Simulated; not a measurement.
# How long does PBE0 take for SiI2?

SiI2 has 3 atoms, and is taken here as neutral and with spin multiplicity 3, which need not be its ground state. A run at the PBE0-D4/def2-TZVP level (137 basis functions) took 2.4 s, on 4 threads of an Arm Neoverse V2.

Neighbour distances: Si–I 2.48 Å. Single points, computed with an electronic-structure code. Settings: def2-TZVP (137 functions); unrestricted; no search from other starts; core potential. Each one ran with 4 threads of an Arm Neoverse V2.
- PBE-D4 (started from an earlier run): 1.6 s; energy −884.74197 hartree
- r²SCAN-D4 (started from an earlier run): 4.1 s; energy −885.11412 hartree
- PBE0-D4: 2.4 s; energy −884.81522 hartree

No ratio to PBE-D4 is drawn for r²SCAN-D4 or PBE0-D4, because of different settings or a start from an earlier run.

The PBE0-D4 run was launched with `dft run in.yaml --threads 4 --pin off --events-out ev --progress --plain --max-ram 3916MiB`.

Times are wall-clock times, each measured once on a shared host, where other jobs can slow it. The program was a development build of December 2026, and later builds may differ in speed. The results hold for the settings shown, and need not be converged.
